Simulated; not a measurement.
# CH2FOS: results and run times by method

CH2FOS (SMILES O[CH][S].[F]) has 6 atoms, and is taken here as neutral and with spin multiplicity 2. A run at the r²SCAN-D4/def2-SVP level (70 basis functions) needed 3.6 s, on 1 thread of an Arm Neoverse V1. Every run below took under ten seconds.

Neighbour distances: C–S 1.64 Å, C–O 1.28 Å, O–H 1.02 Å, C–H 1.09 Å. No bond of normal length joins CH2OS and F, which come within 1.56 Å. Single points, run with an electronic-structure code. Settings: unrestricted. Each run used 1 thread of an Arm Neoverse V1.

| Method | Basis | Energy (hartree) | Wall time | Notes |
| --- | --- | --- | --- | --- |
| r²SCAN-D4 | def2-SVP (70 functions) | −612.08557 | 3.6 s | no search from other starts |
| HF | STO-3G (26 functions) | −603.50443 | 0.70 s |  |

No cost ratio is given, since the runs differ in settings. ⟨S²⟩ of the unrestricted determinant reaches 1.18, against 0.75 for a pure spin state.

The r²SCAN-D4/def2-SVP run was launched with `dft run input.yaml --threads 1 --pin off --max-ram 2610MiB --events-out events.jsonl --progress --plain --runs-dir runs`.

Each time is the wall time of a single run on a host shared with other jobs, which makes it rough. The program was a development build of December 2026, and later builds may differ in speed. Unless noted, its times include a search for a lower state from other starts. Results belong to these settings; their convergence is not shown here.
